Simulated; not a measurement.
# Si17N23Se: results and run times by method

The system is a supercell of composition Si17N23Se with a charge of −1 per cell. A run at the HSE06 level (41 atoms, 1×1×1 shifted k mesh) needed 42 s, on one NVIDIA H100 GPU and 2 threads of an AMD EPYC 7R13 (Zen 3).

Cell: 41 atoms, edges of 7.625, 7.625 and 8.731 Å, angles of 90°, 90° and 120°, 10.72 Å³ per atom. Single point with forces, populations and analysis of states, run with an electronic-structure code. Settings: plane waves to 420 eV with PAW; a 1×1×1 shifted k mesh; spin-polarised; symmetry off. HSE06 took 42 s on one NVIDIA H100 GPU and 2 threads of an AMD EPYC 7R13 (Zen 3). Result: gap 1.61 eV, largest force 0.322 eV/Å, net moment 2.00 μB.

At one k point in this cell, the results of HSE06 may be off.

Starting cell: 41 atoms, edges of 7.625, 7.625 and 8.731 Å, angles of 90°, 90° and 120°, 10.72 Å³ per atom. Its atoms' positions may differ from those above. Relaxation of the atoms, computed with an electronic-structure code. Further output: populations. Settings: plane waves to 420 eV with PAW; a 1×1×1 shifted k mesh; no spin polarisation; symmetry off. PBEsol took 31 s on one NVIDIA H100 GPU and 2 threads of an AMD EPYC 7R13 (Zen 3). Result: gap 0.32 eV.

The HSE06 run was launched with `dft run in.yaml --threads 2 --pin off --max-ram 30400MiB --runs-dir r --events-out ev --progress --plain --backend cuda --devices 0, --max-vram 18GiB`.

Times are wall-clock times, each measured once on a shared host, where other jobs can slow it. Other jobs may have used the GPU too. The program was a development build of December 2026, and later builds may differ in speed. With spin, its times can include a search for a lower state. Gaps lie between the cell's highest filled and lowest empty level on the k mesh. The 1×1×1 mesh is coarse, and a denser one would cost more. Results belong to these settings; their convergence is not shown here.
